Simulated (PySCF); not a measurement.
# YH2 at 2 levels of theory: results, times and hardware

YH2 has 3 atoms, and is taken here with a charge of +1 and with spin multiplicity 1. A run at the TPSS level (41 basis functions) needed 0.60 s in PySCF, on 2 threads of an Intel Xeon 6975P-C (Granite Rapids), building on an earlier run. Every run below took under ten seconds.

Neighbour distances: Y–H 1.88 Å. Single points with forces, run with PySCF 2.14.0. Settings: Y def2-SVP with ECP28, H def2-SVP (41 functions); density fitting; started from an earlier run. Each one ran with 2 threads of an Intel Xeon 6975P-C (Granite Rapids).

| Method | Energy (hartree) | HOMO–LUMO gap (eV) | Wall time |
| --- | --- | --- | --- |
| PBE | −39.18167 | 2.88 | 0.50 s |
| TPSS | −39.19375 | 3.26 | 0.60 s |

No cost ratio is given, because of a start from an earlier run.

The TPSS run was launched with `OMP_NUM_THREADS=2 python run.py`.

Each time is the wall time of a single run on a shared host, where other jobs can slow it. The results hold for the settings shown, and need not be converged.
